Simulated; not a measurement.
# SnSiNH4Br: results and run times by method

SnSiNH4Br has 8 atoms, and is taken here as neutral and with spin multiplicity 1. A run at the r²SCAN-D4/def2-SVP level (110 basis functions) needed 2.6 s, on 2 threads of an Arm Neoverse V1.

Neighbour distances include: Sn–Br 2.54 Å, Sn–Si 3.03 Å, Sn–N 2.51 Å, Si–N 1.62 Å. No bond of normal length joins SnSiNH2Br, H and H, which come within 0.80 Å. Single points, run with an electronic-structure code. Hardware for each run: 2 threads of an Arm Neoverse V1.
- r²SCAN-D4 (def2-SVP, 110 functions; no search from other starts; core potential): 2.6 s; energy −3134.65933 hartree
- HF (STO-3G, 63 functions): 1.1 s; energy −8849.53865 hartree

No cost ratio is given, since the runs differ in settings.

The r²SCAN-D4/def2-SVP run was launched with `dft run input.yaml --threads 2 --pin off --max-ram 4350MiB --events-out events.jsonl --progress --plain --runs-dir runs`.

Times are wall-clock times, each measured once on a shared host, where other jobs can slow it. The times of the program are those of a development build of December 2026. Unless noted, its times include a search for a lower state from other starts. Results belong to these settings; their convergence is not shown here.
